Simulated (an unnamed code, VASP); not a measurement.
# Timings for GaBAs2: PBE, HSE06 and more

The system is a crystal of composition GaBAs2. A run at the HSE06 level (8 atoms, 4×4×4 k mesh) took 3.3 min in the unnamed code, on 4 threads of an AMD EPYC 7R43 (Zen 3).

Cell: 8 atoms, space group I-42d, edges of 6.321 Å, angles of 130.7°, 130.7° and 72.2°, 17.72 Å³ per atom. Single points with forces, stress and bands on a path, run with the unnamed code. Settings: no spin polarisation. Hardware for each run: 4 threads of an AMD EPYC 7R43 (Zen 3).

| Method | Basis | k mesh | Gap (eV) | Pressure (GPa) | Largest force (eV/Å) | Wall time | Notes |
| --- | --- | --- | --- | --- | --- | --- | --- |
| PBE | PAW, 420 eV | 8×8×8 | 0.89 | 2.5 | 0.201 | 15 s |  |
| r²SCAN | PAW, 500 eV | 8×8×8 | 1.13 | 0.0 | 0.002 | 21 s |  |
| HSE06 | PAW, 420 eV | 4×4×4 | 1.55 | −0.1 | 0.138 | 3.3 min | also fields on a grid |
| PBE0 | PAW, 420 eV | 4×4×4 | 2.19 | −0.3 | 0.120 | 3.4 min | also fields on a grid |

No ratio to PBE is drawn for r²SCAN, HSE06 or PBE0, since the runs differ in settings.

Starting cell: 8 atoms, space group I-42d, edges of 6.369 Å, angles of 130.6°, 130.6° and 72.4°, 18.19 Å³ per atom. Relaxation of cell and atoms, run with VASP 6.6.1. Settings: plane waves to 600 eV with PAW (As, B, Ga_d); a 6×6×6 k mesh; no spin polarisation; r²SCAN with 1 MPI rank on an AMD EPYC (Zen 5). Result: relaxed volume 17.74 Å³/atom, gap 1.12 eV.

r²SCAN includes a first step with PBE.

The HSE06 run was launched with `dft run input.yaml --threads 4 --pin off --max-ram 6451MiB --backend cpu --events-out ev --progress --plain --runs-dir out`.

Times are wall-clock times, each measured once on a host shared with other jobs, which makes it rough. The times of the unnamed code are those of a development build of December 2026. Gaps are read on the k mesh, which can miss the band edges. Results belong to these settings; their convergence is not shown here.
